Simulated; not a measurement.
# TaNH4SF4 at 2 levels of theory: results, times and hardware

TaNH4SF4 has 11 atoms, and is taken here as neutral and with spin multiplicity 1. A geometry optimisation at the PBE0/def2-SVP level (140 basis functions) took 53 s, on 4 threads of an Arm Neoverse V1. Every run below took under a minute.

Neighbour distances at the start: Ta–F 1.86 to 1.92 Å, Ta–N 1.95 Å, S–H 1.35 to 1.38 Å, N–H 1.02 Å. No bond of normal length joins TaNH2F4 and H2S, which come within 2.12 Å. Geometry optimisation, run with an electronic-structure code. Settings: def2-SVP (140 functions); core potential. PBE0 took 53 s on 4 threads of an Arm Neoverse V1. Result: energy −910.98773 hartree, dipole 4.32 D.

Neighbour distances at the start: Ta–F 1.87 to 1.90 Å, Ta–N 2.10 Å, S–H 1.36 to 1.39 Å, N–H 1.02 to 1.03 Å. No bond of normal length joins TaNH2F4 and H2S, which come within 2.26 Å. Geometry optimisation, computed with an electronic-structure code. Settings: def2-SVP (140 functions); core potential. PBE-D4 took 27 s on 4 threads of an Arm Neoverse V2. Result: energy −911.02108 hartree, dipole 5.03 D.

The PBE0 run was launched with `dft run input.yaml --threads 4 --pin off --max-ram 5120MiB --backend cpu --events-out ev --progress --plain --runs-dir out`.

Times are wall-clock times, each measured once on a shared host, where other jobs can slow it. The program was a development build of December 2026, and later builds may differ in speed. Unless noted, its times include a search for a lower state from other starts. The results hold for the settings shown, and need not be converged.
